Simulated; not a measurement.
# What HF and r²SCAN cost for C3H5Sn

C3H5Sn (SMILES [SnH-]=[C]1CC1) has 9 atoms, and is taken here with a charge of −1 and with spin multiplicity 1. A run at the r²SCAN-D4/def2-SVPD level (132 basis functions) finished in 1.7 s, on 2 threads of an Intel Xeon Platinum 8375C (Ice Lake). Every run below took under ten seconds.

Neighbour distances: Sn–C 2.01 Å, C–C 1.48 to 1.50 Å, Sn–H 1.87 Å, C–H 1.09 Å. Single points, run with an electronic-structure code. Hardware for each run: 2 threads of an Intel Xeon Platinum 8375C (Ice Lake).

| Method | Basis | Energy (hartree) | Wall time | Notes |
| --- | --- | --- | --- | --- |
| r²SCAN-D4 | def2-SVPD (132 functions) | −331.48589 | 1.7 s | no search from other starts; core potential |
| HF | STO-3G (47 functions) | −6078.13382 | 0.40 s |  |

No cost ratio is given, since the runs differ in settings.

The r²SCAN-D4/def2-SVPD run was launched with `dft run input.yaml --threads 2 --pin off --max-ram 4350MiB --events-out events.jsonl --progress --plain --runs-dir runs`.

Times are wall-clock times, each measured once on a host shared with other jobs, which makes it rough. The program was a development build of December 2026, and later builds may differ in speed. Unless noted, its times include a search for a lower state from other starts. The results hold for the settings shown, and need not be converged.
